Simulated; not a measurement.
MgSiSeO at 3 levels of theory: results, times and hardware

MgSiSeO (SMILES [O]1[Mg-]2[Se+]=[Si]12) has 4 atoms, and is taken here as neutral and with spin multiplicity 1. A run at the CCSD(T)/def2-TZVPP level (153 basis functions) needed 30 s, on 2 threads of an Arm Neoverse V1. Every run below took under a minute.

Neighbour distances include: Si–Se 2.42 Å, Mg–Se 2.40 Å, Mg–Si 2.70 Å, Si–O 1.64 Å. Single points, computed with an electronic-structure code. Each one ran with 2 threads of an Arm Neoverse V1.

Method   Basis                       Energy (hartree)  Correlation energy (hartree)  HOMO–LUMO gap (eV)  Dipole (D)  Wall time  Notes
PBE0     def2-TZVPD (175 functions)  −2965.91313       –                             3.01                5.70        7.5 s      also forces
CCSD(T)  def2-TZVPP (153 functions)  −2964.23482       −0.83853                      –                   –           30 s       16 frozen orbitals

No ratio is drawn from the two times, since the runs differ in settings.

Another geometry was used too. Neighbour distances include: Si–Se 2.82 Å, Mg–Se 2.31 Å, Mg–Si 2.80 Å, Si–O 1.54 Å. Single point, computed with an electronic-structure code. Settings: def2-SVP (82 functions); no search from other starts. r²SCAN-D4 took 1.8 s on 2 threads of an Arm Neoverse V1. Result: energy −2965.82956 hartree.

The CCSD(T)/def2-TZVPP run was launched with:
    dft run input.yaml --threads 2 --pin off --max-ram 4350MiB --events-out events.jsonl --progress --plain --runs-dir runs

Each time is the wall time of a single run on a shared host, where other jobs can slow it. The times of the program are those of a development build of December 2026. Unless noted, its times include a search for a lower state from other starts. Results belong to these settings; their convergence is not shown here.
